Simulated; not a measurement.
# Timings for C4H5NO3S: HF and r²SCAN

C4H5NO3S (SMILES N#CC1COS(=O)(=O)C1) has 14 atoms, and is taken here as neutral and with spin multiplicity 1. A run at the r²SCAN-D4/def2-SVP level (155 basis functions) finished in 2.0 s, on 4 threads of an Intel Xeon Platinum 8259CL (Cascade Lake). Every run below took under ten seconds.

Neighbour distances include: S–O 1.42 to 1.62 Å, C–S 1.83 Å, C–O 1.40 Å, C–N 1.14 Å. Single points, computed with an electronic-structure code. Each run used 4 threads of an Intel Xeon Platinum 8259CL (Cascade Lake).
- r²SCAN-D4 (def2-SVP, 155 functions; no search from other starts): 2.0 s; energy −833.24083 hartree
- HF (STO-3G, 54 functions): 0.36 s; energy −820.55643 hartree

No ratio is drawn from the two times, since the runs differ in settings.

The r²SCAN-D4/def2-SVP run was launched with `dft run input.yaml --threads 4 --pin off --max-ram 7830MiB --events-out events.jsonl --progress --plain --runs-dir runs`.

Times are wall-clock times, each measured once on a shared host, where other jobs can slow it. The program was a development build of December 2026, and later builds may differ in speed. Unless noted, its times include a search for a lower state from other starts. Results belong to these settings; their convergence is not shown here.
